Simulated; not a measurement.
# The cost of calculations on CaSnN2

The system is a crystal of composition CaSnN2. A run at the HSE06 level (8 atoms, 4×4×2 k mesh) finished in 23 s, on one NVIDIA H100 GPU and 2 threads of an AMD EPYC 7R13 (Zen 3).

Cell: 8 atoms, space group Pmmn, edges of 3.244, 4.861 and 6.703 Å, angles of 90°, 13.21 Å³ per atom. Single points with forces, stress and bands on a path, computed with an electronic-structure code. Settings: no spin polarisation.
- PBE (plane waves to 420 eV with PAW; 8×6×4 mesh): 12 s on 2 threads of an AMD EPYC 7R13 (Zen 3); gap 1.35 eV, pressure 4.1 GPa, largest force 0.266 eV/Å
- r²SCAN (plane waves to 500 eV with PAW; 8×6×4 mesh; also fields on a grid): 18 s on 2 threads of an AMD EPYC 7R13 (Zen 3); gap 1.72 eV, pressure 0.0 GPa, largest force 0.002 eV/Å
- HSE06 (plane waves to 420 eV with PAW; 4×4×2 mesh): 23 s on one NVIDIA H100 GPU and 2 threads of an AMD EPYC 7R13 (Zen 3); gap 2.26 eV, pressure −1.7 GPa, largest force 0.190 eV/Å
- PBE0 (plane waves to 420 eV with PAW; 4×4×2 mesh): 27 s on one NVIDIA H100 GPU and 2 threads of an AMD EPYC 7R13 (Zen 3); gap 2.95 eV, pressure −1.8 GPa, largest force 0.196 eV/Å

No ratio to PBE is drawn for r²SCAN, HSE06 or PBE0, since the runs differ in hardware or settings.

Starting cell: 8 atoms, space group Pmmn, edges of 3.276, 4.916 and 6.743 Å, angles of 90°, 13.57 Å³ per atom. Relaxation of cell and atoms, computed with an electronic-structure code. Further output: fields on a grid. Settings: plane waves to 500 eV with PAW; an 8×6×4 k mesh; no spin polarisation. r²SCAN took 79 s on 2 threads of an AMD EPYC 7R13 (Zen 3). Result: relaxed volume 13.21 Å³/atom, gap 1.72 eV.

The r²SCAN (relaxation) run was launched with `dft run input.yaml --threads 2 --pin off --max-ram 18432MiB --backend cpu --events-out ev --progress --plain --runs-dir out`.

Times are wall-clock times, each measured once on a host shared with other jobs, which makes it rough. Other jobs may have used the GPU too. The program was a development build of December 2026, and later builds may differ in speed. Gaps are read on the k mesh, which can miss the band edges. The results hold for the settings shown, and need not be converged.
